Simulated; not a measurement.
# BSiH3Cl at 6 levels of theory: results, times and hardware

BSiH3Cl has 6 atoms, and is taken here as neutral and with spin multiplicity 2. A run at the CCSD(T)/def2-TZVPP level (157 basis functions) finished in 48 s, on 2 threads of an Intel Xeon Platinum 8259CL (Cascade Lake). Every run below took under a minute.

Neighbour distances: B–Cl 1.71 Å, B–Si 2.00 Å, Si–H 1.49 Å. Single points, run with an electronic-structure code. Settings: def2-TZVPP (157 functions); unrestricted. Each run used 2 threads of an Intel Xeon Platinum 8259CL (Cascade Lake).
- PBE-D4: 3.7 s; energy −775.93881 hartree
- r²SCAN-D4: 6.0 s; energy −776.24798 hartree
- B3LYP-D4: 6.0 s; energy −776.37108 hartree
- PBE0-D4: 4.3 s; energy −776.01216 hartree
- ωB97M-V: 12 s; energy −776.25103 hartree
- CCSD(T) (11 frozen orbitals): 48 s; energy −775.31027 hartree, correlation energy −0.45327 hartree

No ratio to PBE-D4 is drawn for the higher levels, because of different settings or searches for a lower state.

The CCSD(T) run was launched with `dft run in.yaml --threads 2 --pin off --events-out ev --progress --plain --max-ram 4352MiB`.

Each time is the wall time of a single run on a shared host, where other jobs can slow it. The program was a development build of December 2026, and later builds may differ in speed. Unless noted, its times include a search for a lower state from other starts. The results hold for the settings shown, and need not be converged.
